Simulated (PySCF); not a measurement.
# Timings for C2H10BNS: B97-2 and PBE0

C2H10BNS has 15 atoms, and is taken here as neutral and with spin multiplicity 1. A TDDFT calculation at the PBE0/def2-SVPD level (187 basis functions) finished in 20 s in PySCF, on 1 thread of an Arm Neoverse V2. Every run below took under a minute.

Neighbour distances include: C–S 1.81 Å, B–N 1.38 Å, N–H 1.01 Å, C–H 1.08 to 1.09 Å. No bond of normal length joins C2H6S and BNH4, which come within 2.59 Å. TDDFT calculations with polarisability, run with PySCF 2.14.0 (with in-house routines). Settings: density fitting. Each run used 1 thread of an Arm Neoverse V2.

| Method | Basis | Lowest singlet excitation (eV) | HOMO–LUMO gap (eV) | Wall time | Notes |
| --- | --- | --- | --- | --- | --- |
| B97-2 | aug-pcSseg-1 (227 functions) | 5.11 | 5.91 | 27 s | 6 singlets and 2 triplets |
| PBE0 | def2-SVPD (187 functions) | 5.32 | 6.38 | 20 s | 6 singlets and 2 triplets |

No ratio is drawn from the two times, since the runs differ in settings.

Times are wall-clock times, each measured once on a host shared with other jobs, which makes it rough. Results belong to these settings; their convergence is not shown here.
